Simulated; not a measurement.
# What PBE and HSE06 cost for LaAl3N4

The system is a crystal of composition LaAl3N4. A run at the HSE06 level (8 atoms, 4×4×4 k mesh) needed 28 s, on one NVIDIA H100 GPU and 2 threads of an AMD EPYC 7R13 (Zen 3). Every run below took under a minute.

Cell: 8 atoms, space group Pm-3m, edges of 4.558 Å, angles of 90°, 11.84 Å³ per atom. Single points with forces, stress and bands on a path, run with an electronic-structure code. Settings: no spin polarisation.

| Method | Basis | k mesh | Gap (eV) | Pressure (GPa) | Wall time | Hardware | Notes |
| --- | --- | --- | --- | --- | --- | --- | --- |
| PBE | PAW, 420 eV | 6×6×6 | none | 3.0 | 3.2 s | 2 threads, AMD EPYC 7R13 (Zen 3) |  |
| r²SCAN | PAW, 500 eV | 6×6×6 | none | 0.0 | 4.8 s | 2 threads, AMD EPYC 7R13 (Zen 3) | also fields on a grid |
| HSE06 | PAW, 420 eV | 4×4×4 | 0.30 | −2.0 | 28 s | 1 × NVIDIA H100 + 2 threads, AMD EPYC 7R13 (Zen 3) |  |

No ratio to PBE is drawn for r²SCAN or HSE06, since the runs differ in hardware or settings.

Starting cell: 8 atoms, space group Pm-3m, edges of 4.585 Å, angles of 90°, 12.05 Å³ per atom. Relaxation of cell and atoms, computed with an electronic-structure code. Settings: plane waves to 500 eV with PAW; a 6×6×6 k mesh; no spin polarisation. r²SCAN took 12 s on 2 threads of an AMD EPYC 7R13 (Zen 3). Result: relaxed volume 11.84 Å³/atom, no gap.

The r²SCAN (relaxation) run was launched with `dft run input.yaml --threads 2 --pin off --max-ram 29491MiB --backend cpu --events-out ev --progress --plain --runs-dir out`.

Times are wall-clock times, each measured once on a host shared with other jobs, which makes it rough. Other jobs may have used the GPU too. The times of the program are those of a development build of December 2026. Gaps are read on the k mesh, which can miss the band edges. The results hold for the settings shown, and need not be converged.
